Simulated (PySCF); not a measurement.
# The cost of calculations on C5H8O3S

C5H8O3S (SMILES COC1C=CCS1(=O)=O) has 17 atoms, and is taken here as neutral and with spin multiplicity 1. An NMR calculation at the PBE0/pcSseg-1 level (200 basis functions) took 32 s in PySCF, on 1 thread of an Arm Neoverse V2. Every run below took under a minute.

Neighbour distances include: S–O 1.43 to 1.44 Å, C–S 1.85 to 1.89 Å, C–O 1.37 to 1.41 Å, C–C 1.33 to 1.48 Å. NMR calculations, run with PySCF 2.14.0 (with in-house routines). Settings: pcSseg-1 (200 functions); density fitting. Each one ran with 1 thread of an Arm Neoverse V2.
- HCTH407: 41 s; mean C shielding 86.6 ppm, mean H shielding 27.06 ppm, HOMO–LUMO gap 4.58 eV
- PBE0 (also field gradients): 32 s; mean C shielding 87.4 ppm, mean H shielding 27.12 ppm, HOMO–LUMO gap 6.82 eV
- ωB97X: 40 s; mean C shielding 90.3 ppm, mean H shielding 27.28 ppm, HOMO–LUMO gap 11.30 eV

On like hardware and at like settings, ωB97X took about as long as HCTH407. No ratio to HCTH407 is drawn for PBE0, since the runs differ in settings.

Times are wall-clock times, each measured once on a shared host, where other jobs can slow it. Results belong to these settings; their convergence is not shown here.
